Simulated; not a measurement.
# How long does CCSD(T) take for C6H10Si?

C6H10Si (SMILES [SiH3]C1C=CC=CC1) has 17 atoms, and is taken here as neutral and with spin multiplicity 1. A run at the CCSD(T)/def2-SVP level (152 basis functions) needed 80 s, on 2 threads of an Arm Neoverse V1. Every run below took under five minutes.

Neighbour distances: Si–C 1.92 Å, C–C 1.35 to 1.54 Å, Si–H 1.49 to 1.50 Å, C–H 1.09 to 1.11 Å. Single points, computed with an electronic-structure code. Hardware for each run: 2 threads of an Arm Neoverse V1.
- MP2 (def2-TZVPP, 368 functions; 11 frozen orbitals): 32 s; energy −523.12108 hartree, correlation energy −1.10553 hartree
- CCSD(T) (def2-SVP, 152 functions; 11 frozen orbitals): 80 s; energy −522.68480 hartree, correlation energy −1.02139 hartree

No ratio is drawn from the two times, since the runs differ in settings.

Another geometry was used too. Neighbour distances: Si–C 1.92 Å, C–C 1.33 to 1.53 Å, Si–H 1.46 to 1.47 Å, C–H 1.08 to 1.10 Å. Single point, computed with an electronic-structure code. Settings: def2-SVP (152 functions); no search from other starts. r²SCAN-D4 took 6.0 s on 2 threads of an Arm Neoverse V1. Result: energy −523.67549 hartree, HOMO–LUMO gap 3.69 eV.

The CCSD(T)/def2-SVP run was launched with `dft run input.yaml --threads 2 --pin off --max-ram 5220MiB --events-out events.jsonl --progress --plain --runs-dir runs`.

Each time is the wall time of a single run on a shared host, where other jobs can slow it. The program was a development build of December 2026, and later builds may differ in speed. Unless noted, its times include a search for a lower state from other starts. Results belong to these settings; their convergence is not shown here.
